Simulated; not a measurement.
# How long does B3LYP take for Ge24PH34?

Ge24PH34 has 59 atoms, and is taken here with a charge of −1 and with spin multiplicity 1. A run at the B3LYP-D4/def2-SVP level (956 basis functions) took 17 s, on one NVIDIA H100 GPU and 11 threads of an AMD EPYC 7R13 (Zen 3), building on an earlier run. Every run below took under a minute.

Neighbour distances: Ge–Ge 2.44 to 2.59 Å, Ge–P 2.34 to 2.35 Å, Ge–H 1.56 to 1.58 Å. Single points, computed with an electronic-structure code. Settings: no search from other starts; density fitting. Each one ran with one NVIDIA H100 GPU and 11 threads of an AMD EPYC 7R13 (Zen 3).
- PBE-D4 (def2-SVP, 956 functions; started from an earlier run): 12 s; energy −50196.48600 hartree, HOMO–LUMO gap 1.55 eV
- B97M-V (def2-mTZVP, 988 functions; also forces): 20 s; energy −50201.01624 hartree
- B3LYP-D4 (def2-SVP, 956 functions; started from an earlier run): 17 s; energy −50205.38634 hartree, HOMO–LUMO gap 2.57 eV
- PBE0-D4 (def2-SVP, 956 functions): 16 s; energy −50197.86380 hartree, HOMO–LUMO gap 2.86 eV

No ratio to PBE-D4/def2-SVP is drawn for B97M-V/def2-mTZVP, B3LYP-D4/def2-SVP or PBE0-D4/def2-SVP, because of different settings or a start from an earlier run.

The B3LYP-D4/def2-SVP run was launched with `dft run in.yaml --threads 11 --pin off --events-out ev --progress --plain --max-ram 174080MiB --backend cuda --devices 0, --max-vram 75GiB`.

Times are wall-clock times, each measured once on a host shared with other jobs, which makes it rough. The times of the program are those of a development build of December 2026. Results belong to these settings; their convergence is not shown here.
